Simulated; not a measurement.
# Timings for C4H8SSi: HF and r²SCAN

C4H8SSi (SMILES C=C([SiH3])C=CS) has 14 atoms, and is taken here as neutral and with spin multiplicity 1. A run at the r²SCAN-D4/def2-SVP level (132 basis functions) needed 5.4 s, on 2 threads of an AMD EPYC (Zen 3). Every run below took under ten seconds.

Neighbour distances include: C–S 1.75 Å, Si–C 1.90 Å, C–C 1.33 to 1.46 Å, S–H 1.33 Å. Single points, run with an electronic-structure code. Each one ran with 2 threads of an AMD EPYC (Zen 3).
- r²SCAN-D4 (def2-SVP, 132 functions; no search from other starts): 5.4 s; energy −844.38653 hartree, HOMO–LUMO gap 3.65 eV
- HF (STO-3G, 46 functions): 0.80 s; energy −832.97625 hartree

No cost ratio is given, since the runs differ in settings.

The r²SCAN-D4/def2-SVP run was launched with `dft run input.yaml --threads 2 --pin off --max-ram 5220MiB --events-out events.jsonl --progress --plain --runs-dir runs`.

Times are wall-clock times, each measured once on a host shared with other jobs, which makes it rough. The times of the program are those of a development build of December 2026. Unless noted, its times include a search for a lower state from other starts. Results belong to these settings; their convergence is not shown here.
